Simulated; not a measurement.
# C2H6Mg: results and run times by method

C2H6Mg has 9 atoms, and is taken here as neutral and with spin multiplicity 1. A run at the r²SCAN-D4/def2-SVP level (76 basis functions) needed 1.9 s, on 2 threads of an AMD EPYC (Zen 3).

Neighbour distances: Mg–C 2.00 Å, C–H 1.08 to 1.12 Å. No bond of normal length joins CH2Mg and CH4, which come within 2.81 Å. Single points, run with an electronic-structure code. Each run used 2 threads of an AMD EPYC (Zen 3).

| Method | Basis | Energy (hartree) | Wall time | Notes |
| --- | --- | --- | --- | --- |
| r²SCAN-D4 | def2-SVP (76 functions) | −279.55415 | 1.9 s | no search from other starts |
| HF | STO-3G (25 functions) | −275.19301 | 0.27 s |  |

No ratio is drawn from the two times, since the runs differ in settings.

The r²SCAN-D4/def2-SVP run was launched with `dft run input.yaml --threads 2 --pin off --max-ram 4350MiB --events-out events.jsonl --progress --plain --runs-dir runs`.

Each time is the wall time of a single run on a shared host, where other jobs can slow it. The times of the program are those of a development build of December 2026. Unless noted, its times include a search for a lower state from other starts. The results hold for the settings shown, and need not be converged.
